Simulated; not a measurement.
# The cost of calculations on Ge3Si3

Ge3Si3 has 6 atoms, and is taken here with a charge of −1 and with spin multiplicity 2. A run at the B3LYP-D4/def2-TZVPD level (291 basis functions) took 70 s, on 4 threads of an Arm Neoverse V2, building on an earlier run.

Neighbour distances: Ge–Ge 2.52 Å, Ge–Si 2.42 to 2.82 Å, Si–Si 2.42 to 2.45 Å. Single points, run with an electronic-structure code. Settings: def2-TZVPD (291 functions); unrestricted; no search from other starts. Each one ran with 4 threads of an Arm Neoverse V2.

| Method | Energy (hartree) | Wall time | Notes |
| --- | --- | --- | --- |
| PBE-D4 | −7098.28755 | 24 s | started from an earlier run |
| B3LYP-D4 | −7099.81017 | 70 s | started from an earlier run |
| PBE0-D4 | −7098.49688 | 78 s |  |

No ratio to PBE-D4 is drawn for B3LYP-D4 or PBE0-D4, because of different settings or a start from an earlier run. The highest filled level lies above zero in at least one run, where the extra charge is then held only by the finite basis.

The B3LYP-D4 run was launched with `dft run in.yaml --threads 4 --pin off --events-out ev --progress --plain --max-ram 4787MiB`.

Times are wall-clock times, each measured once on a shared host, where other jobs can slow it. The program was a development build of December 2026, and later builds may differ in speed. The results hold for the settings shown, and need not be converged.
